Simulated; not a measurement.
CH6AlFMgSi: results and run times by method

CH6AlFMgSi has 11 atoms, and is taken here as neutral and with spin multiplicity 1. A run at the CCSD(T)/def2-SVP level (112 basis functions) finished in 12 s, on 2 threads of an Arm Neoverse V2. Every run below took under a minute.

Neighbour distances include: Mg–Si 2.54 Å, Mg–Al 2.69 Å, Al–F 1.84 Å, Mg–F 1.98 Å. Single points, computed with an electronic-structure code. Hardware for each run: 2 threads of an Arm Neoverse V2.

Method   Basis                       Energy (hartree)  Correlation energy (hartree)  HOMO–LUMO gap (eV)  Dipole (D)  Wall time  Notes
PBE0     def2-TZVPD (252 functions)  −873.22639        –                             3.87                3.40        12 s       also forces
MP2      def2-TZVPP (262 functions)  −872.25671        −0.84644                      –                   –           6.9 s      13 frozen orbitals
CCSD(T)  def2-SVP (112 functions)    −871.59334        −0.60950                      –                   –           12 s       13 frozen orbitals

No ratio to PBE0/def2-TZVPD is drawn for MP2/def2-TZVPP or CCSD(T)/def2-SVP, since the runs differ in settings.

The CCSD(T)/def2-SVP run was launched with:
    dft run input.yaml --threads 2 --pin off --max-ram 4350MiB --events-out events.jsonl --progress --plain --runs-dir runs

Each time is the wall time of a single run on a host shared with other jobs, which makes it rough. The program was a development build of December 2026, and later builds may differ in speed. Unless noted, its times include a search for a lower state from other starts. The results hold for the settings shown, and need not be converged.
